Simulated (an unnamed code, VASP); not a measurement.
# GaAlN2 at 2 levels of theory: results, times and hardware

The system is a crystal of composition GaAlN2. A relaxation of cell and atoms at the r²SCAN+rVV10 level (8 atoms, 6×6×6 k mesh) finished in 30 min in VASP, with 1 MPI rank on an AMD EPYC (Zen 5).

Starting cell: 8 atoms, space group I4/mcm, edges of 4.629 Å, angles of 108.1°, 108.1° and 112.3°, 9.53 Å³ per atom. Relaxation of cell and atoms, run with VASP 6.6.1. Settings: plane waves to 660 eV with PAW (Al, Ga_d, N); a 6×6×6 k mesh; no spin polarisation. r²SCAN+rVV10 took 30 min with 1 MPI rank on an AMD EPYC (Zen 5). Result: relaxed volume 9.49 Å³/atom, gap 0.38 eV.

The time of r²SCAN+rVV10 includes a first relaxation with PBE, which took 6.6 min.

Starting cell: 8 atoms, space group I4/mcm, edges of 4.877 Å, angles of 104.8°, 104.8° and 119.2°, 10.92 Å³ per atom. Relaxation of cell and atoms, run with the unnamed code. Settings: plane waves to 420 eV with PAW; a 6×6×6 k mesh; no spin polarisation; PBEsol. Result: relaxed volume 9.53 Å³/atom, no gap.

Each step of the r²SCAN+rVV10 run was launched with `mpirun -np 1 vasp_std > vasp.out`.

Times are wall-clock times, each measured once on a shared host, where other jobs can slow it. The unnamed code was a development build of December 2026. Gaps are read on the k mesh, which can miss the band edges. The results hold for the settings shown, and need not be converged.
